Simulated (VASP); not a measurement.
What PBEsol and r²SCAN cost for Li5Mg

The system is a crystal of composition Li5Mg. A relaxation of cell and atoms at the r²SCAN level (6 atoms, 8×8×2 k mesh) finished in 38 min in VASP, with 1 MPI rank on an AMD EPYC (Zen 5).

Starting cell: 6 atoms, space group P-6m2, edges of 3.062, 3.062 and 15.323 Å, angles of 90°, 90° and 120°, 20.74 Å³ per atom. Relaxations of cell and atoms, run with VASP 6.6.1. Settings: an 8×8×2 k mesh; no spin polarisation.

Method  Basis                    Relaxed volume (Å³/atom)  Gap (eV)  Wall time  Hardware
PBEsol  PAW (Li_sv, Mg), 750 eV  20.40                     none      3.0 min    1 MPI rank, Intel Xeon
r²SCAN  PAW (Li_sv, Mg), 830 eV  20.86                     none      38 min     1 MPI rank, AMD EPYC (Zen 5)

No cost ratio is given, since the runs differ in hardware and settings. The time of r²SCAN includes a first relaxation with PBE, which took 4.6 min.

Each step of the r²SCAN run was launched with:
    mpirun -np 1 vasp_std > vasp.out

Times are wall-clock times, each measured once on a host shared with other jobs, which makes it rough. Results belong to these settings; their convergence is not shown here.
